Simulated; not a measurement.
What PBE and HSE06 cost for Zn2GeSiP4

The system is a crystal of composition Zn2GeSiP4. A run at the HSE06 level (8 atoms, 4×4×4 k mesh) finished in 1.9 min, on 4 threads of an Arm Neoverse V2. Every run below took under five minutes.

Starting cell: 8 atoms, space group I-4, edges of 5.397, 5.397 and 6.547 Å, angles of 114.3°, 114.3° and 90°, 19.37 Å³ per atom. Relaxations of cell and atoms, run with an electronic-structure code. Settings: a 6×6×6 k mesh; no spin polarisation. Each run used 4 threads of an Arm Neoverse V1.

Method  Basis        Relaxed volume (Å³/atom)  Gap (eV)  Wall time  Notes
PBE     PAW, 420 eV  19.91                     1.16      40 s       also fields on a grid
PBEsol  PAW, 420 eV  19.19                     1.04      38 s       also fields on a grid
r²SCAN  PAW, 500 eV  19.40                     1.39      75 s

No ratio to PBE is drawn for r²SCAN, since the runs differ in settings.

Another cell: 8 atoms, space group I-4, edges of 5.389, 5.389 and 6.517 Å, angles of 114.4°, 114.4° and 90°, 19.19 Å³ per atom. Single points with forces, stress and bands on a path, run with an electronic-structure code. Settings: plane waves to 420 eV with PAW; no spin polarisation.

Method  k mesh  Gap (eV)  Pressure (GPa)  Largest force (eV/Å)  Wall time  Hardware
PBEsol  6×6×6   1.04      0.0             0.001                 17 s       4 threads, Arm Neoverse V1
HSE06   4×4×4   1.84      1.7             0.338                 1.9 min    4 threads, Arm Neoverse V2

No ratio is drawn from the two times, since the runs differ in hardware and settings.

The HSE06 run was launched with:
    dft run input.yaml --threads 4 --pin off --max-ram 10240MiB --backend cpu --events-out ev --progress --plain --runs-dir out

Each time is the wall time of a single run on a host shared with other jobs, which makes it rough. The times of the program are those of a development build of December 2026. Gaps are read on the k mesh, which can miss the band edges. Results belong to these settings; their convergence is not shown here.
